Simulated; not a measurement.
# The cost of calculations on AlSi2H4O

AlSi2H4O (SMILES [AlH2][O][SiH2][Si]) has 8 atoms, and is taken here as neutral and with spin multiplicity 2. A run at the r²SCAN-D4/def2-SVP level (88 basis functions) took 4.5 s, on 2 threads of an Intel Xeon Platinum 8259CL (Cascade Lake). Every run below took under ten seconds.

Neighbour distances include: Si–Si 2.28 Å, Si–O 1.69 Å, Al–O 1.64 Å, Si–H 1.48 Å. Single points, computed with an electronic-structure code. Settings: unrestricted. Hardware for each run: 2 threads of an Intel Xeon Platinum 8259CL (Cascade Lake).
- r²SCAN-D4 (def2-SVP, 88 functions; no search from other starts): 4.5 s; energy −898.57269 hartree
- HF (STO-3G, 36 functions): 0.95 s; energy −886.32242 hartree

No ratio is drawn from the two times, since the runs differ in settings.

The r²SCAN-D4/def2-SVP run was launched with `dft run input.yaml --threads 2 --pin off --max-ram 4350MiB --events-out events.jsonl --progress --plain --runs-dir runs`.

Each time is the wall time of a single run on a shared host, where other jobs can slow it. The program was a development build of December 2026, and later builds may differ in speed. Unless noted, its times include a search for a lower state from other starts. Results belong to these settings; their convergence is not shown here.
